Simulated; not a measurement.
# How long does HSE06 take for Zn32NS31?

The system is a supercell of composition Zn32NS31 with a charge of −1 per cell. A run at the HSE06 level (64 atoms, 1×1×1 shifted k mesh) needed 24 s, on one NVIDIA GB200 GPU and 8 threads of an Arm Neoverse V2. Every run below took under a minute.

Cell: 64 atoms, edges of 10.713 Å, angles of 90°, 19.21 Å³ per atom. Single point with forces, populations and analysis of states, run with an electronic-structure code. Settings: plane waves to 420 eV with PAW; a 1×1×1 shifted k mesh; no spin polarisation; symmetry off. HSE06 took 24 s on one NVIDIA GB200 GPU and 8 threads of an Arm Neoverse V2. Result: gap 4.26 eV, largest force 0.067 eV/Å.

Starting cell: 64 atoms, edges of 10.713 Å, angles of 90°, 19.21 Å³ per atom. Its atoms' positions may differ from those above. Relaxation of the atoms, run with an electronic-structure code. Further output: populations. Settings: plane waves to 420 eV with PAW; a 1×1×1 shifted k mesh; no spin polarisation; symmetry off. PBEsol took 4.1 s on one NVIDIA GB200 GPU and 8 threads of an Arm Neoverse V2. Result: gap 2.92 eV.

The HSE06 run was launched with `dft run in.yaml --threads 8 --pin off --max-ram 118750MiB --runs-dir r --events-out ev --progress --plain --backend cuda --devices 0, --max-vram 170GiB`.

Times are wall-clock times, each measured once on a host shared with other jobs, which makes it rough. Other jobs may have used the GPU too. The times of the program are those of a development build of December 2026. Gaps lie between the cell's highest filled and lowest empty level on the k mesh. The results hold for the settings shown, and need not be converged.
